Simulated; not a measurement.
Ge5Si3O16: results and run times by method

The system is a periodic cell of composition Ge5Si3O16. A run at the r²SCAN level (72 atoms, 1×1×1 shifted k mesh) took 38 s, on 7 threads of an Arm Neoverse V2. Every run below took under five minutes.

Starting cell: 72 atoms, space group P1, edges of 8.678, 8.678 and 8.418 Å, angles of 90°, 8.81 Å³ per atom. Relaxation of the atoms and part of the cell, computed with an electronic-structure code. Further output: populations. Settings: plane waves to 420 eV with PAW; a 1×1×1 shifted k mesh; no spin polarisation; symmetry off. PBEsol took 1.8 min on 7 threads of an Arm Neoverse V2. Result: relaxed volume 8.82 Å³/atom, gap 3.66 eV.

Another cell: 72 atoms, space group P1, edges of 8.684, 8.677 and 8.428 Å, angles of 90°, 8.82 Å³ per atom. Single point with forces, populations and analysis of states, run with an electronic-structure code. Settings: plane waves to 500 eV with PAW; a 1×1×1 shifted k mesh; no spin polarisation; symmetry off. r²SCAN took 38 s on 7 threads of an Arm Neoverse V2. Result: gap 4.44 eV, largest force 0.118 eV/Å.

The r²SCAN run was launched with:
    dft run in.yaml --threads 7 --pin off --max-ram 13300MiB --runs-dir r --events-out ev --progress --plain

Each time is the wall time of a single run on a shared host, where other jobs can slow it. The program was a development build of December 2026, and later builds may differ in speed. Gaps are read on the k mesh, which can miss the band edges. The 1×1×1 mesh is coarse, and a denser one would cost more. Results belong to these settings; their convergence is not shown here.
